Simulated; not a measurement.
# What PBE and PBE0 cost for C4H12MoS5

C4H12MoS5 has 22 atoms, and is taken here as neutral and with spin multiplicity 3, which need not be its ground state. A run at the PBE0-D4/def2-SVP level (237 basis functions) took 32 s, on 4 threads of an Arm Neoverse V2. Every run below took under a minute.

Neighbour distances: Mo–S 2.14 to 2.45 Å, C–S 1.83 to 1.84 Å, C–H 1.11 Å. Single points, run with an electronic-structure code. Settings: def2-SVP (237 functions); unrestricted; no search from other starts; core potential. Each run used 4 threads of an Arm Neoverse V2.

| Method | Energy (hartree) | Wall time | Notes |
| --- | --- | --- | --- |
| PBE-D4 | −2217.17792 | 13 s | started from an earlier run |
| PBE0-D4 | −2217.29440 | 32 s |  |

No ratio is drawn from the two times, since the runs differ in settings.

The PBE0-D4 run was launched with `dft run in.yaml --threads 4 --pin off --events-out ev --progress --plain --max-ram 6963MiB`.

Times are wall-clock times, each measured once on a shared host, where other jobs can slow it. The program was a development build of December 2026, and later builds may differ in speed. The results hold for the settings shown, and need not be converged.
